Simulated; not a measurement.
# What PBE and PBE0 cost for GeH3F2

GeH3F2 has 6 atoms, and is taken here as neutral and with spin multiplicity 2. A geometry optimisation at the PBE0/def2-SVP level (75 basis functions) needed 20 s, on 2 threads of an Arm Neoverse V1. Every run below took under a minute.

Neighbour distances at the start: Ge–F 1.76 Å, Ge–H 1.55 Å, F–H 0.92 Å. No bond of normal length joins GeH2F and HF, which come within 2.75 Å. Geometry optimisation, run with an electronic-structure code. Settings: def2-SVP (75 functions); unrestricted. PBE0 took 20 s on 2 threads of an Arm Neoverse V1. Result: energy −2277.59010 hartree, dipole 3.41 D.

Neighbour distances at the start: Ge–F 1.78 Å, Ge–H 1.56 Å, F–H 0.93 Å. No bond of normal length joins GeH2F and HF, which come within 2.88 Å. Geometry optimisation, computed with an electronic-structure code. Settings: def2-SVP (75 functions); unrestricted. PBE took 5.6 s on 2 threads of an Arm Neoverse V2. Result: energy −2277.53322 hartree, dipole 2.38 D.

The PBE0 run was launched with `dft run input.yaml --threads 2 --pin off --max-ram 3072MiB --backend cpu --events-out ev --progress --plain --runs-dir out`.

Each time is the wall time of a single run on a shared host, where other jobs can slow it. The times of the program are those of a development build of December 2026. Unless noted, its times include a search for a lower state from other starts. The results hold for the settings shown, and need not be converged.
